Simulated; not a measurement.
# The cost of calculations on W2Cl

W2Cl has 3 atoms, and is taken here with a charge of +1 and with spin multiplicity 1. A run at the RPA@PBE/def2-TZVP level (117 basis functions) took 3.3 s, on 4 threads of an Arm Neoverse V1, building on an earlier run. Every run below took under a minute.

Neighbour distances: W–W 2.09 Å, W–Cl 2.23 to 3.28 Å. Single points, computed with an electronic-structure code. Settings: def2-TZVP (117 functions); no search from other starts; core potential; started from an earlier run. Each one ran with 4 threads of an Arm Neoverse V1.

| Method | Energy (hartree) | Correlation energy (hartree) | HOMO–LUMO gap (eV) | Wall time | Notes |
| --- | --- | --- | --- | --- | --- |
| PBE-D4 | −593.93827 | – | 0.25 | 1.1 s |  |
| r²SCAN-D4 | −594.05255 | – | 0.68 | 2.9 s |  |
| B3LYP-D4 | −594.07827 | – | 1.82 | 3.1 s |  |
| r²SCANh-D4 | −593.99359 | – | 1.41 | 2.8 s |  |
| ωB97X-V | −593.81950 | – | 6.55 | 14 s |  |
| MP2 | −592.88853 | −1.03050 | – | 2.3 s | 5 frozen orbitals |
| RPA@PBE | −593.14992 | −1.37065 | – | 3.3 s | 5 frozen orbitals |

No ratio to PBE-D4 is drawn for the higher levels, because of a start from an earlier run.

The RPA@PBE run was launched with `dft run in.yaml --threads 4 --pin off --events-out ev --progress --plain --max-ram 3916MiB`.

Each time is the wall time of a single run on a host shared with other jobs, which makes it rough. The program was a development build of December 2026, and later builds may differ in speed. The results hold for the settings shown, and need not be converged.
